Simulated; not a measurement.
# C2H5F2InO: results and run times by method

C2H5F2InO has 11 atoms, and is taken here with a charge of +1 and with spin multiplicity 2. A run at the CCSD(T)/def2-TZVPP level (275 basis functions) needed 75 s, on one NVIDIA H100 GPU and 2 threads of an AMD EPYC 7R13 (Zen 3).

Neighbour distances include: In–F 1.93 to 1.94 Å, In–O 1.96 Å, C–O 1.42 Å, C–C 1.51 Å. Single points, run with an electronic-structure code. Settings: unrestricted; core potential. Each one ran with one NVIDIA H100 GPU and 2 threads of an AMD EPYC 7R13 (Zen 3).

| Method | Basis | Energy (hartree) | Correlation energy (hartree) | Wall time | Notes |
| --- | --- | --- | --- | --- | --- |
| PBE-D4 | def2-TZVPP (275 functions) | −543.74157 | – | 25 s |  |
| r²SCAN-D4 | def2-TZVPP (275 functions) | −544.01140 | – | 27 s |  |
| B3LYP-D4 | def2-TZVPP (275 functions) | −544.17742 | – | 24 s |  |
| PBE0-D4 | def2-TZVPP (275 functions) | −543.73332 | – | 28 s |  |
| ωB97M-V | def2-TZVPP (275 functions) | −543.92858 | – | 43 s |  |
| B2PLYP | def2-TZVPP (275 functions) | −543.65317 | – | 27 s | 9 frozen orbitals |
| MP2 | def2-QZVPP (517 functions) | −543.06540 | −1.57959 | 37 s | 9 frozen orbitals |
| CCSD(T) | def2-TZVPP (275 functions) | −542.84530 | −1.37965 | 75 s | 9 frozen orbitals |

No ratio to PBE-D4/def2-TZVPP is drawn for the higher levels, because of different settings or searches for a lower state.

The CCSD(T)/def2-TZVPP run was launched with `dft run in.yaml --threads 2 --pin off --events-out ev --progress --plain --max-ram 32768MiB --backend cuda --devices 0, --max-vram 18GiB`.

Each time is the wall time of a single run on a shared host, where other jobs can slow it. Other jobs may have used the GPU too. The times of the program are those of a development build of December 2026. Unless noted, its times include a search for a lower state from other starts. The results hold for the settings shown, and need not be converged.
